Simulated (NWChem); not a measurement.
# Timings for C3H6B: HF and B3LYP

C3H6B (SMILES BC([CH2])=C) has 10 atoms, and is taken here as neutral and with spin multiplicity 2. A run at the B3LYP/6-31G* level (72 basis functions) needed 49 s in NWChem, on 1 thread of an Intel Xeon 6975P-C (Granite Rapids).

Neighbour distances: C–C 1.39 Å, B–C 1.56 Å, C–H 1.07 to 1.08 Å, B–H 1.17 Å. Single points with forces, computed with NWChem 7.3.0. Settings: unrestricted. Each run used 1 thread of an Intel Xeon 6975P-C (Granite Rapids).

| Method | Basis | Energy (hartree) | Dipole (D) | Wall time | Notes |
| --- | --- | --- | --- | --- | --- |
| HF | 3-21G (48 functions) | −140.93184 | 0.77 | 2.4 s |  |
| B3LYP | 6-31G* (72 functions) | −142.69611 | 0.88 | 49 s | Cartesian functions |

No ratio is drawn from the two times, since the runs differ in settings. ⟨S²⟩ of the unrestricted determinant reaches 0.99, against 0.75 for a pure spin state.

The B3LYP/6-31G* run was launched with `python run.py`.

Times are wall-clock times, each measured once on a shared host, where other jobs can slow it. Results belong to these settings; their convergence is not shown here.
